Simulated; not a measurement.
How long does RPA@PBE take for C16H17O3PS3?

C16H17O3PS3 (SMILES O=P(O)(O)CCCCc1ccc(-c2ccc(-c3cccs3)s2)s1) has 40 atoms, and is taken here as neutral and with spin multiplicity 1. A run at the RPA@PBE/def2-SVP level (423 basis functions) took 10 s, on one NVIDIA H100 GPU and 2 threads of an AMD EPYC 7R13 (Zen 3), building on an earlier run.

Neighbour distances include: P–O 1.49 to 1.63 Å, C–S 1.72 to 1.75 Å, C–P 1.80 Å, C–C 1.38 to 1.54 Å. Single points, run with an electronic-structure code. Settings: no search from other starts. Each one ran with one NVIDIA H100 GPU and 2 threads of an AMD EPYC 7R13 (Zen 3).

Method      Basis                      Energy (hartree)  Correlation energy (hartree)  HOMO–LUMO gap (eV)  Dipole (D)  Wall time  Notes
PBE-D4      def2-TZVP (839 functions)  −2380.38686       –                             2.25                –           10 s       density fitting; started from an earlier run
revPBE-D4   def2-TZVP (839 functions)  −2381.66207       –                             2.25                –           8.5 s      density fitting; started from an earlier run
r²SCAN-D4   def2-TZVP (839 functions)  −2381.48176       –                             2.41                –           13 s       density fitting; started from an earlier run
HF          6-31G (257 functions)      −2373.05598       –                             8.44                –           8.0 s
B3LYP-D4    6-31G (257 functions)      −2381.20157       –                             3.48                –           10 s
r²SCANh-D4  def2-TZVP (839 functions)  −2381.42857       –                             2.96                –           9.5 s      density fitting; started from an earlier run
ωB97M-V     def2-TZVP (839 functions)  −2381.63687       –                             7.33                1.92        25 s       density fitting; started from an earlier run; also forces
MP2         def2-SVP (423 functions)   −2375.83429       −3.21251                      –                   –           8.5 s      39 frozen orbitals; started from an earlier run
RPA@PBE     def2-SVP (423 functions)   −2377.39798       −4.96312                      –                   –           10 s       39 frozen orbitals; started from an earlier run

No ratio to PBE-D4/def2-TZVP is drawn for the higher levels, because of different settings or a start from an earlier run.

Another geometry was used too. Neighbour distances include: P–O 1.56 to 1.72 Å, C–S 1.81 to 1.83 Å, C–P 1.89 Å, C–C 1.45 to 1.61 Å. The geometry need not be a minimum. Single point, run with an electronic-structure code. Settings: def2-SVP (423 functions); density fitting; scalar-relativistic. B2PLYP (39 frozen orbitals) took 8.5 s on one NVIDIA H100 GPU and 2 threads of an AMD EPYC 7R13 (Zen 3). Result: energy −2382.94701 hartree.

The RPA@PBE/def2-SVP run was launched with:
    dft run in.yaml --threads 2 --pin off --events-out ev --progress --plain --max-ram 32768MiB --backend cuda --devices 0, --max-vram 18GiB

Times are wall-clock times, each measured once on a host shared with other jobs, which makes it rough. Other jobs may have used the GPU too. The times of the program are those of a development build of December 2026. Unless noted, its times include a search for a lower state from other starts. Results belong to these settings; their convergence is not shown here.
